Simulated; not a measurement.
# The cost of calculations on CH6BClSi

CH6BClSi has 10 atoms, and is taken here with a charge of −1 and with spin multiplicity 2. A run at the B2PLYP/aug-pcseg-2 level (330 basis functions) finished in 90 s, on 2 threads of an Arm Neoverse V2.

Neighbour distances include: Si–Cl 2.09 Å, Si–C 1.86 Å, B–Si 2.00 Å, Si–H 1.49 Å. Single point, computed with an electronic-structure code. Settings: def2-SVP (94 functions); unrestricted. PBE0 took 3.0 s on 2 threads of an Arm Neoverse V2. Result: energy −815.64317 hartree.

Another geometry was used too. Neighbour distances include: Si–Cl 2.19 Å, Si–C 1.95 Å, B–Si 2.10 Å, Si–H 1.56 Å. The geometry need not be a minimum. Single point, computed with an electronic-structure code. Settings: aug-pcseg-2 (330 functions); unrestricted. B2PLYP (12 frozen orbitals) took 90 s on 2 threads of an Arm Neoverse V2. Result: energy −816.02580 hartree.

The B2PLYP/aug-pcseg-2 run was launched with `dft run in.yaml --threads 2 --pin off --events-out ev --progress --plain --max-ram 4352MiB`.

Each time is the wall time of a single run on a host shared with other jobs, which makes it rough. The times of the program are those of a development build of December 2026. Unless noted, its times include a search for a lower state from other starts. The results hold for the settings shown, and need not be converged.
